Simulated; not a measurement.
# Timings for CaTiN2: PBE, HSE06 and more

The system is a crystal of composition CaTiN2. A run at the HSE06 level (8 atoms, 4×4×2 k mesh) finished in 7.2 min, on one NVIDIA H100 GPU and 2 threads of an AMD EPYC 7R13 (Zen 3).

Cell: 8 atoms, space group P4/nmm, edges of 3.215, 3.215 and 9.244 Å, angles of 90°, 11.94 Å³ per atom. Single points with forces and stress, run with an electronic-structure code. Settings: no spin polarisation.

| Method | Basis | k mesh | Gap (eV) | Pressure (GPa) | Largest force (eV/Å) | Wall time | Hardware | Notes |
| --- | --- | --- | --- | --- | --- | --- | --- | --- |
| PBE | PAW, 420 eV | 8×8×4 | none | 2.3 | 0.254 | 6.9 s | 2 threads, AMD EPYC 7R13 (Zen 3) | also bands on a path |
| r²SCAN | PAW, 500 eV | 6×6×2 | none | 0.0 | 0.043 | 6.8 s | 2 threads, Arm Neoverse V1 |  |
| HSE06 | PAW, 420 eV | 4×4×2 | none | −2.2 | 0.308 | 7.2 min | 1 × NVIDIA H100 + 2 threads, AMD EPYC 7R13 (Zen 3) | also bands on a path |

No ratio to PBE is drawn for r²SCAN or HSE06, since the runs differ in hardware and settings.

Starting cell: 8 atoms, space group P4/nmm, edges of 3.226, 3.226 and 9.330 Å, angles of 90°, 12.14 Å³ per atom. Relaxation of cell and atoms, run with an electronic-structure code. Settings: plane waves to 500 eV with PAW; an 8×8×4 k mesh; no spin polarisation. r²SCAN took 65 s on 2 threads of an AMD EPYC 7R13 (Zen 3). Result: relaxed volume 11.94 Å³/atom, no gap.

A busy host probably lengthened the run of r²SCAN.

The r²SCAN (relaxation) run was launched with `dft run input.yaml --threads 2 --pin off --max-ram 20275MiB --backend cpu --events-out ev --progress --plain --runs-dir out`.

Each time is the wall time of a single run on a host shared with other jobs, which makes it rough. Other jobs may have used the GPU too. The times of the program are those of a development build of December 2026. The 4×4×2 mesh is coarse, and a denser one would cost more. The results hold for the settings shown, and need not be converged.
